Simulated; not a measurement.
CF2SiTe at 2 levels of theory: results, times and hardware

CF2SiTe (SMILES F[Si]C(F)=[Te]) has 5 atoms, and is taken here as neutral and with spin multiplicity 3, which need not be its ground state. A run at the r²SCAN-D4/def2-SVP level (86 basis functions) took 8.1 s, on 1 thread of an Arm Neoverse V2. Every run below took under ten seconds.

Neighbour distances: C–Te 2.04 Å, Si–F 1.64 Å, Si–C 1.84 Å, C–F 1.36 Å. Single points, run with an electronic-structure code. Settings: unrestricted. Each run used 1 thread of an Arm Neoverse V2.

Method     Basis                    Energy (hartree)  Wall time  Notes
r²SCAN-D4  def2-SVP (86 functions)  −794.93923        8.1 s      no search from other starts; core potential
HF         STO-3G (51 functions)    −7066.15010       9.0 s

No ratio is drawn from the two times, since the runs differ in settings.

The r²SCAN-D4/def2-SVP run was launched with:
    dft run input.yaml --threads 1 --pin off --max-ram 2610MiB --events-out events.jsonl --progress --plain --runs-dir runs

Each time is the wall time of a single run on a shared host, where other jobs can slow it. The times of the program are those of a development build of December 2026. Unless noted, its times include a search for a lower state from other starts. The results hold for the settings shown, and need not be converged.
